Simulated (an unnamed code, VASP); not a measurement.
# Timings for ScBiF6: PBEsol and r²SCAN

The system is a crystal of composition ScBiF6. A relaxation of cell and atoms at the r²SCAN+rVV10 level (8 atoms, 6×6×6 k mesh) took 6.4 min in the unnamed code, on 4 threads of an Arm Neoverse V1.

Starting cell: 8 atoms, space group R-3, edges of 5.990, 5.990 and 6.030 Å, angles of 60.2°, 90° and 60°, 19.19 Å³ per atom. Relaxation of cell and atoms, run with the unnamed code. Settings: plane waves to 500 eV with PAW; a 6×6×6 k mesh; no spin polarisation. r²SCAN+rVV10 took 6.4 min on 4 threads of an Arm Neoverse V1. Result: relaxed volume 15.44 Å³/atom, gap 5.62 eV.

Starting cell: 8 atoms, space group P1, edges of 5.963, 5.989 and 5.970 Å, angles of 59.9°, 90° and 60.6°, 19.00 Å³ per atom. Relaxation of cell and atoms, run with VASP 6.6.1. Settings: plane waves to 600 eV with PAW (Bi_d, F, Sc_sv); a 4×4×4 k mesh; no spin polarisation; PBEsol with 1 MPI rank on an Intel Xeon. Result: relaxed volume 19.02 Å³/atom, gap 5.28 eV.

The r²SCAN+rVV10 run was launched with `dft run input.yaml --threads 4 --pin off --max-ram 4608MiB --backend cpu --events-out ev --progress --plain --runs-dir out`.

Times are wall-clock times, each measured once on a shared host, where other jobs can slow it. The unnamed code was a development build of December 2026, and later builds may differ in speed. Gaps are read on the k mesh, which can miss the band edges. The results hold for the settings shown, and need not be converged.
